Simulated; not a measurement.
# Timings for C5H10Si: r²SCAN, CCSD(T) and more

C5H10Si (SMILES C=CC(C)=C[SiH3]) has 16 atoms, and is taken here as neutral and with spin multiplicity 1. A run at the CCSD(T)/def2-SVP level (138 basis functions) finished in 11 s, on 2 threads of an Intel Xeon 6975P-C (Granite Rapids). Every run below took under a minute.

Neighbour distances: Si–C 1.88 Å, C–C 1.34 to 1.51 Å, Si–H 1.49 Å, C–H 1.09 to 1.10 Å. Single points, run with an electronic-structure code. Each one ran with 2 threads of an Intel Xeon 6975P-C (Granite Rapids).

| Method | Basis | Energy (hartree) | Correlation energy (hartree) | Wall time | Notes |
| --- | --- | --- | --- | --- | --- |
| MP2 | def2-TZVPP (337 functions) | −485.08810 | −0.95155 | 8.7 s | 10 frozen orbitals |
| CCSD(T) | def2-SVP (138 functions) | −484.70820 | −0.88640 | 11 s | 10 frozen orbitals |

No ratio is drawn from the two times, since the runs differ in settings.

Another geometry was used too. Neighbour distances: Si–C 1.88 Å, C–C 1.33 to 1.50 Å, Si–H 1.46 to 1.47 Å, C–H 1.08 to 1.09 Å. Single point, run with an electronic-structure code. Settings: def2-SVP (138 functions); no search from other starts. r²SCAN-D4 took 1.5 s on 2 threads of an Intel Xeon 6975P-C (Granite Rapids). Result: energy −485.61168 hartree, HOMO–LUMO gap 4.11 eV.

The CCSD(T)/def2-SVP run was launched with `dft run input.yaml --threads 2 --pin off --max-ram 5220MiB --events-out events.jsonl --progress --plain --runs-dir runs`.

Each time is the wall time of a single run on a host shared with other jobs, which makes it rough. The times of the program are those of a development build of December 2026. Unless noted, its times include a search for a lower state from other starts. Results belong to these settings; their convergence is not shown here.
